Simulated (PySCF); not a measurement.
# What ωB97X-D and PBE0 cost for C7H13NSi

C7H13NSi (SMILES C=C[Si]1(C=C)CCCN1) has 22 atoms, and is taken here as neutral and with spin multiplicity 1. An NMR calculation at the PBE0/pcSseg-1 level (225 basis functions) took 78 s in PySCF, on 1 thread of an Arm Neoverse N1.

Neighbour distances include: Si–N 1.74 Å, Si–C 1.87 to 1.89 Å, C–N 1.45 Å, C–C 1.34 to 1.53 Å. NMR calculations, computed with PySCF 2.14.0 (with in-house routines). Settings: pcSseg-1 (225 functions); density fitting. Hardware for each run: 1 thread of an Arm Neoverse N1.
- PBE0 (continuum solvent, tetrahydrofuran): 78 s; mean C shielding 88.0 ppm, mean H shielding 27.37 ppm, HOMO–LUMO gap 5.95 eV
- ωB97X-D: 97 s; mean C shielding 88.5 ppm, mean H shielding 27.63 ppm, HOMO–LUMO gap 9.67 eV

No ratio is drawn from the two times, since the runs differ in settings.

Times are wall-clock times, each measured once on a shared host, where other jobs can slow it. The results hold for the settings shown, and need not be converged.
